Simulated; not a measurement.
# Timings for Ti4O4: PBE, PBE0 and more

Ti4O4 has 8 atoms, and is taken here with a charge of −1 and with spin multiplicity 2. A run at the PBE0-D4/def2-TZVP level (304 basis functions) took 3.6 min, on 4 threads of an Arm Neoverse V2. Every run below took under five minutes.

Neighbour distances: Ti–Ti 2.60 to 2.61 Å, Ti–O 1.81 to 1.96 Å. Single points, computed with an electronic-structure code. Settings: def2-TZVP (304 functions); unrestricted; no search from other starts. Hardware for each run: 4 threads of an Arm Neoverse V2.

| Method | Energy (hartree) | Wall time | Notes |
| --- | --- | --- | --- |
| PBE-D4 | −3698.17563 | 56 s | started from an earlier run |
| r²SCAN-D4 | −3699.05770 | 2.4 min | started from an earlier run |
| PBE0-D4 | −3698.13148 | 3.6 min |  |

No ratio to PBE-D4 is drawn for r²SCAN-D4 or PBE0-D4, because of different settings or a start from an earlier run. The highest filled level lies above zero in at least one run, where the extra charge is then held only by the finite basis. ⟨S²⟩ of the unrestricted determinant reaches 1.83, against 0.75 for a pure spin state.

The PBE0-D4 run was launched with `dft run in.yaml --threads 4 --pin off --events-out ev --progress --plain --max-ram 6963MiB`.

Each time is the wall time of a single run on a shared host, where other jobs can slow it. The times of the program are those of a development build of December 2026. Results belong to these settings; their convergence is not shown here.
